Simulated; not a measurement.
C2H8OSi2 at 8 levels of theory: results, times and hardware

C2H8OSi2 (SMILES C[SiH]1CO[SiH2]1) has 13 atoms, and is taken here as neutral and with spin multiplicity 1. A run at the CCSD(T)/def2-TZVPP level (289 basis functions) took 4.0 min, on 4 threads of an Arm Neoverse V2. Every run below took under five minutes.

Neighbour distances include: Si–Si 2.33 Å, Si–O 1.67 Å, Si–C 1.87 to 1.93 Å, C–O 1.45 Å. Single points, computed with an electronic-structure code. Each one ran with 4 threads of an Arm Neoverse V2.

Method     Basis                       Energy (hartree)  Correlation energy (hartree)  HOMO–LUMO gap (eV)  Dipole (D)  Wall time  Notes
PBE-D4     def2-TZVPP (289 functions)  −734.84320        –                             5.19                2.07        2.8 s      also forces
r²SCAN-D4  def2-TZVPP (289 functions)  −735.19076        –                             5.78                2.13        5.5 s      also forces
PBE0-D4    def2-TZVPP (289 functions)  −734.91429        –                             7.16                –           3.3 s
ωB97M-V    def2-TZVPP (289 functions)  −735.21258        –                             10.85               2.22        14 s       also forces
ωB97X-V    def2-TZVPP (289 functions)  −735.19152        –                             11.41               –           9.0 s
B2PLYP     def2-TZVPP (289 functions)  −734.95856        –                             –                   –           7.0 s      13 frozen orbitals
MP2        def2-QZVPP (551 functions)  −734.12300        −0.88211                      –                   –           31 s       13 frozen orbitals
CCSD(T)    def2-TZVPP (289 functions)  −734.12803        −0.91247                      –                   –           4.0 min    13 frozen orbitals

On like hardware and at like settings, r²SCAN-D4/def2-TZVPP took about 2.0 times as long as PBE-D4/def2-TZVPP, and ωB97M-V/def2-TZVPP about 4.8 times. No ratio to PBE-D4/def2-TZVPP is drawn for the other higher levels, since the runs differ in settings.

The CCSD(T)/def2-TZVPP run was launched with:
    dft run in.yaml --threads 4 --pin off --events-out ev --progress --plain --max-ram 10444MiB

Times are wall-clock times, each measured once on a host shared with other jobs, which makes it rough. The times of the program are those of a development build of December 2026. Unless noted, its times include a search for a lower state from other starts. Results belong to these settings; their convergence is not shown here.
